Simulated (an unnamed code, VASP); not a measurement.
# How long does r²SCAN take for B2BiSb3?

The system is a crystal of composition B2BiSb3. A relaxation of cell and atoms at the r²SCAN+rVV10 level (6 atoms, 4×4×6 k mesh) needed 89 min in VASP, with 1 MPI rank on an AMD EPYC (Zen 5).

Starting cell: 6 atoms, space group Cmmm, edges of 6.700, 6.700 and 3.419 Å, angles of 90°, 90° and 122.5°, 21.58 Å³ per atom. Relaxation of cell and atoms, computed with VASP 6.6.1. Settings: plane waves to 550 eV with PAW (B, Bi_d, Sb); a 4×4×6 k mesh; no spin polarisation. r²SCAN+rVV10 took 89 min with 1 MPI rank on an AMD EPYC (Zen 5). Result: relaxed volume 22.60 Å³/atom, no gap.

The time of r²SCAN+rVV10 includes a first relaxation with PBE, which took 15 min.

Starting cell: 6 atoms, space group P1, edges of 6.690, 6.678 and 3.431 Å, angles of 90.5°, 90.7° and 122.7°, 21.50 Å³ per atom. Relaxation of cell and atoms, run with the unnamed code. Settings: plane waves to 420 eV with PAW; a 4×4×6 k mesh; no spin polarisation. PBEsol result: relaxed volume 20.98 Å³/atom, no gap.

Each step of the r²SCAN+rVV10 run was launched with `mpirun -np 1 vasp_std > vasp.out`.

Times are wall-clock times, each measured once on a shared host, where other jobs can slow it. Results belong to these settings; their convergence is not shown here.
